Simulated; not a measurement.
# C2H6GeOS: results and run times by method

C2H6GeOS (SMILES C=[CH][GeH]([OH])[SH]) has 11 atoms, and is taken here as neutral and with spin multiplicity 1. A run at the CCSD(T)/def2-TZVPP level (267 basis functions) needed 92 s, on 4 threads of an AMD EPYC 9R45 (Zen 5).

Neighbour distances include: Ge–S 2.23 Å, Ge–O 1.78 Å, Ge–C 1.92 Å, C–C 1.33 Å. Single points, computed with an electronic-structure code. Each one ran with 4 threads of an AMD EPYC 9R45 (Zen 5).

| Method | Basis | Energy (hartree) | Correlation energy (hartree) | HOMO–LUMO gap (eV) | Dipole (D) | Wall time | Notes |
| --- | --- | --- | --- | --- | --- | --- | --- |
| LDA | def2-TZVPP (267 functions) | −2624.53026 | – | 4.44 | – | 0.65 s |  |
| BLYP-D4 | def2-TZVPP (267 functions) | −2630.36899 | – | 4.52 | – | 1.0 s |  |
| B97M-V | def2-TZVPP (267 functions) | −2629.84172 | – | 5.18 | – | 3.4 s |  |
| r²SCAN-D4 | def2-TZVPP (267 functions) | −2630.23180 | – | 5.03 | 0.78 | 2.0 s | also forces |
| CAM-B3LYP-D4 | def2-TZVPP (267 functions) | −2630.41918 | – | 9.24 | – | 1.9 s |  |
| HSE06-D4 | def2-TZVPP (267 functions) | −2629.76307 | – | 5.99 | – | 1.8 s |  |
| PBE0-D4 | def2-TZVPP (267 functions) | −2629.77850 | – | 6.78 | – | 1.6 s |  |
| B2PLYP | def2-TZVPP (267 functions) | −2629.73485 | – | – | – | 2.8 s | 17 frozen orbitals |
| MP2 | def2-QZVPP (510 functions) | −2628.48183 | −1.31737 | – | – | 12 s | 17 frozen orbitals |
| RPA@PBE | def2-TZVPP (267 functions) | −2628.63360 | −1.60320 | – | – | 2.5 s | 17 frozen orbitals |
| CCSD(T) | def2-TZVPP (267 functions) | −2628.18406 | −1.07970 | – | – | 92 s | 17 frozen orbitals |

At the same numerical settings on the same kind of machine, B2PLYP/def2-TZVPP took about 2.8 times as long as BLYP-D4/def2-TZVPP, RPA@PBE/def2-TZVPP about 2.5 times and CCSD(T)/def2-TZVPP about 92 times. No ratio to BLYP-D4/def2-TZVPP is drawn for r²SCAN-D4/def2-TZVPP or MP2/def2-QZVPP, since the runs differ in settings.

The CCSD(T)/def2-TZVPP run was launched with `dft run in.yaml --threads 4 --pin off --events-out ev --progress --plain --max-ram 10444MiB`.

Each time is the wall time of a single run on a host shared with other jobs, which makes it rough. The program was a development build of December 2026, and later builds may differ in speed. Unless noted, its times include a search for a lower state from other starts. The results hold for the settings shown, and need not be converged.
